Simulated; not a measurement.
# AlBHS at 2 levels of theory: results, times and hardware

AlBHS has 4 atoms, and is taken here with a charge of −1 and with spin multiplicity 3, which need not be its ground state. A run at the CCSD(T)/def2-TZVPPD level (153 basis functions) took 33 s, on 1 thread of an Arm Neoverse V1. Every run below took under a minute.

Neighbour distances: Al–S 2.08 Å, Al–B 1.96 Å, B–H 1.20 Å. Single point, run with an electronic-structure code. Settings: def2-TZVPPD (153 functions); unrestricted. CCSD(T) (11 frozen orbitals) took 33 s on 1 thread of an Arm Neoverse V1. Result: energy −665.12340 hartree, correlation energy −0.37339 hartree.

Another geometry was used too. Neighbour distances: Al–S 2.12 Å, Al–B 2.00 Å, B–H 1.22 Å. Single point, computed with an electronic-structure code. Settings: def2-SVPD (79 functions); unrestricted; no search from other starts. r²SCAN-D4 took 3.9 s on 1 thread of an Arm Neoverse V1. Result: energy −665.79346 hartree.

The CCSD(T)/def2-TZVPPD run was launched with `dft run input.yaml --threads 1 --pin off --max-ram 2610MiB --events-out events.jsonl --progress --plain --runs-dir runs`.

Each time is the wall time of a single run on a host shared with other jobs, which makes it rough. The program was a development build of December 2026, and later builds may differ in speed. Unless noted, its times include a search for a lower state from other starts. The results hold for the settings shown, and need not be converged.
